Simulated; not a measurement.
Timings for LiAl: PBE, full CI and more

LiAl has 2 atoms, and is taken here as neutral and with spin multiplicity 3, which need not be its ground state. A run at the full CI/aug-cc-pVTZ level (96 basis functions) needed 88 s, on 1 thread of an Arm Neoverse V2. Every run below took under five minutes.

Neighbour distances: Li–Al 2.64 Å. The geometry need not be a minimum. Single points, run with an electronic-structure code.

Method          Basis                       Energy (hartree)  Correlation energy (hartree)  Wall time  Hardware                         Notes
PBE             aug-cc-pVTZ (96 functions)  −249.72397        –                             9.0 s      1 thread, Arm Neoverse V2        unrestricted
revPBE          aug-cc-pVTZ (96 functions)  −249.83355        –                             9.0 s      1 thread, Arm Neoverse V2        unrestricted
r²SCAN          aug-cc-pVTZ (96 functions)  −249.84996        –                             13 s       1 thread, Arm Neoverse V2        unrestricted
HF              aug-cc-pVTZ (96 functions)  −249.32562        –                             2.0 s      1 thread, Arm Neoverse V2        unrestricted
B3LYP           aug-cc-pVTZ (96 functions)  −249.90834        –                             9.5 s      1 thread, Arm Neoverse V2        unrestricted
PBE0            aug-cc-pVTZ (96 functions)  −249.75064        –                             3.5 s      1 thread, Arm Neoverse V2        unrestricted
ωB97M-V         aug-cc-pVTZ (96 functions)  −249.85102        –                             13 s       1 thread, Arm Neoverse V2        unrestricted
B2PLYP          aug-cc-pVTZ (96 functions)  −249.74748        –                             4.6 s      1 thread, Arm Neoverse V2        6 frozen orbitals; unrestricted
RPA@PBE         aug-cc-pVTZ (96 functions)  −249.45219        −0.13582                      15 s       1 thread, Arm Neoverse V2        6 frozen orbitals; unrestricted
SC-NEVPT2(4,7)  6-31++G** (42 functions)    −249.35116        –                             2.5 s      1 thread, Intel Xeon at 2.8 GHz  frozen core; restricted open-shell; also forces
CCSD(T)         aug-cc-pVTZ (96 functions)  −249.39365        −0.06802                      18 s       1 thread, Arm Neoverse V2        6 frozen orbitals; unrestricted
CCSDT(Q)        aug-cc-pVTZ (96 functions)  −249.39471        −0.06909                      93 s       1 thread, Arm Neoverse V2        6 frozen orbitals; unrestricted
full CI         aug-cc-pVTZ (96 functions)  −249.39471        –                             88 s       1 thread, Arm Neoverse V2        6 frozen orbitals; restricted open-shell

No ratio to PBE/aug-cc-pVTZ is drawn for the higher levels, because of different hardware or settings or searches for a lower state. CCSDT(Q)/aug-cc-pVTZ lies 1.06 millihartree below CCSD(T)/aug-cc-pVTZ.

Another geometry was used too. No bond of normal length joins Al and Li, which come within 4.89 Å. The geometry need not be a minimum. Single points, computed with an electronic-structure code. Settings: unrestricted. Hardware for each run: 1 thread of an Arm Neoverse V2.

Method  Basis                       Energy (hartree)  Correlation energy (hartree)  Wall time  Notes
PBE     aug-cc-pVTZ (96 functions)  −249.69505        –                             16 s
MP2     cc-pVDZ (32 functions)      −249.33794        −0.03149                      0.24 s     6 frozen orbitals; no search from other starts; also forces

No ratio is drawn from the two times, since the runs differ in settings.

The full CI/aug-cc-pVTZ run was launched with:
    dft run in.yaml --threads 1 --pin off --events-out ev --progress --plain --max-ram 2393MiB

Each time is the wall time of a single run on a host shared with other jobs, which makes it rough. The program was a development build of December 2026, and later builds may differ in speed. Unless noted, its times include a search for a lower state from other starts. The results hold for the settings shown, and need not be converged.
